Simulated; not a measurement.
# C4H2F2Si: results and run times by method

C4H2F2Si (SMILES C#CC#C[SiH](F)F) has 9 atoms, and is taken here as neutral and with spin multiplicity 1. A run at the CCSD(T)/def2-SVP level (112 basis functions) needed 18 s, on 2 threads of an Arm Neoverse V2. Every run below took under a minute.

Neighbour distances include: Si–F 1.61 Å, Si–C 1.81 Å, C–C 1.22 to 1.37 Å, Si–H 1.47 Å. Single points, computed with an electronic-structure code. Each one ran with 2 threads of an Arm Neoverse V2.
- MP2 (def2-TZVPP, 256 functions; 11 frozen orbitals): 9.3 s; energy −641.83935 hartree, correlation energy −1.20486 hartree
- CCSD(T) (def2-SVP, 112 functions; 11 frozen orbitals): 18 s; energy −641.10117 hartree, correlation energy −1.01101 hartree

No cost ratio is given, since the runs differ in settings.

Another geometry was used too. Neighbour distances include: Si–F 1.60 Å, Si–C 1.83 Å, C–C 1.21 to 1.36 Å, Si–H 1.44 Å. Single point, run with an electronic-structure code. Settings: def2-SVP (112 functions); no search from other starts. r²SCAN-D4 took 1.9 s on 2 threads of an Arm Neoverse V2. Result: energy −642.24070 hartree, HOMO–LUMO gap 4.75 eV.

The CCSD(T)/def2-SVP run was launched with `dft run input.yaml --threads 2 --pin off --max-ram 5220MiB --events-out events.jsonl --progress --plain --runs-dir runs`.

Times are wall-clock times, each measured once on a host shared with other jobs, which makes it rough. The program was a development build of December 2026, and later builds may differ in speed. Unless noted, its times include a search for a lower state from other starts. The results hold for the settings shown, and need not be converged.
